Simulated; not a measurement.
# C4H8O3: results and run times by method

C4H8O3 (SMILES COC1OC1OC) has 15 atoms, and is taken here as neutral and with spin multiplicity 1. A run at the CCSD(T)/def2-SVP level (138 basis functions) finished in 25 s, on 2 threads of an Intel Xeon Gold 6455B (Sapphire Rapids). Every run below took under a minute.

Neighbour distances: C–O 1.37 to 1.44 Å, C–C 1.46 Å, C–H 1.11 to 1.12 Å. Single points, run with an electronic-structure code. Each one ran with 2 threads of an Intel Xeon Gold 6455B (Sapphire Rapids).
- MP2 (def2-TZVPP, 329 functions; 7 frozen orbitals): 7.2 s; energy −382.17848 hartree, correlation energy −1.37997 hartree
- CCSD(T) (def2-SVP, 138 functions; 7 frozen orbitals): 25 s; energy −381.54199 hartree, correlation energy −1.19209 hartree

No cost ratio is given, since the runs differ in settings.

Another geometry was used too. Neighbour distances: C–O 1.37 to 1.42 Å, C–C 1.47 Å, C–H 1.09 to 1.10 Å. Single point, run with an electronic-structure code. Settings: def2-SVP (138 functions); no search from other starts. r²SCAN-D4 took 1.2 s on 2 threads of an Intel Xeon Gold 6455B (Sapphire Rapids). Result: energy −382.34207 hartree, HOMO–LUMO gap 8.06 eV.

The CCSD(T)/def2-SVP run was launched with `dft run input.yaml --threads 2 --pin off --max-ram 5220MiB --events-out events.jsonl --progress --plain --runs-dir runs`.

Each time is the wall time of a single run on a host shared with other jobs, which makes it rough. The program was a development build of December 2026, and later builds may differ in speed. Unless noted, its times include a search for a lower state from other starts. The results hold for the settings shown, and need not be converged.
